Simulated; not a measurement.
# Timings for C2H4AlLi: PBE, CCSD(T) and more

C2H4AlLi has 8 atoms, and is taken here as neutral and with spin multiplicity 1. A run at the CCSD(T)/def2-TZVPP level (179 basis functions) finished in 9.5 s, on 2 threads of an AMD EPYC 9B45 (Zen 5). Every run below took under ten seconds.

Neighbour distances include: Al–C 1.83 Å, Li–Al 2.43 Å, C–C 1.32 Å, Li–C 1.99 Å. Single points, computed with an electronic-structure code. Settings: def2-TZVPP (179 functions). Hardware for each run: 2 threads of an AMD EPYC 9B45 (Zen 5).
- PBE-D4: 0.75 s; energy −328.27910 hartree
- r²SCAN-D4: 1.2 s; energy −328.46444 hartree
- B3LYP-D4: 0.85 s; energy −328.59143 hartree
- PBE0-D4: 0.95 s; energy −328.31236 hartree, HOMO–LUMO gap 3.80 eV
- ωB97M-V: 3.0 s; energy −328.47641 hartree
- CCSD(T) (7 frozen orbitals): 9.5 s; energy −327.91452 hartree, correlation energy −0.51302 hartree

On like hardware and at like settings, ωB97M-V took about 2.4 times as long as r²SCAN-D4, and CCSD(T) about 7.6 times. No ratio to r²SCAN-D4 is drawn for B3LYP-D4 or PBE0-D4, because of a very short run.

The CCSD(T) run was launched with `dft run in.yaml --threads 2 --pin off --events-out ev --progress --plain --max-ram 4352MiB`.

Each time is the wall time of a single run on a shared host, where other jobs can slow it. The program was a development build of December 2026, and later builds may differ in speed. Unless noted, its times include a search for a lower state from other starts. The results hold for the settings shown, and need not be converged.
